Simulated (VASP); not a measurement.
# What PBE and r²SCAN cost for Ta8CuN6

The system is a supercell of composition Ta8CuN6. A run at the r²SCAN level (15 atoms, 4×4×4 k mesh) finished in 37 min in VASP, with 1 MPI rank on an Intel Xeon (Emerald Rapids).

Cell: 15 atoms, edges of 6.245 Å, angles of 60°, 11.48 Å³ per atom. Single points with forces and stress, computed with VASP 6.6.1. Settings: no spin polarisation.
- PBE (plane waves to 520 eV with PAW (Cu, N, Ta_pv); 7×7×7 mesh; also fields on a grid): 50 min with 1 MPI rank on an Intel Xeon; no gap, pressure 16.6 GPa, largest force 0.135 eV/Å
- r²SCAN (plane waves to 580 eV with PAW (Cu, N, Ta_pv); 4×4×4 mesh): 37 min with 1 MPI rank on an Intel Xeon (Emerald Rapids); no gap, pressure 12.8 GPa, largest force 0.501 eV/Å

No ratio is drawn from the two times, since the runs differ in hardware and settings. The time of r²SCAN includes a first step with PBE, which took 12 min.

Each step of the r²SCAN run was launched with `mpirun -np 1 vasp_std > vasp.out`.

Times are wall-clock times, each measured once on a host shared with other jobs, which makes it rough. Results belong to these settings; their convergence is not shown here.
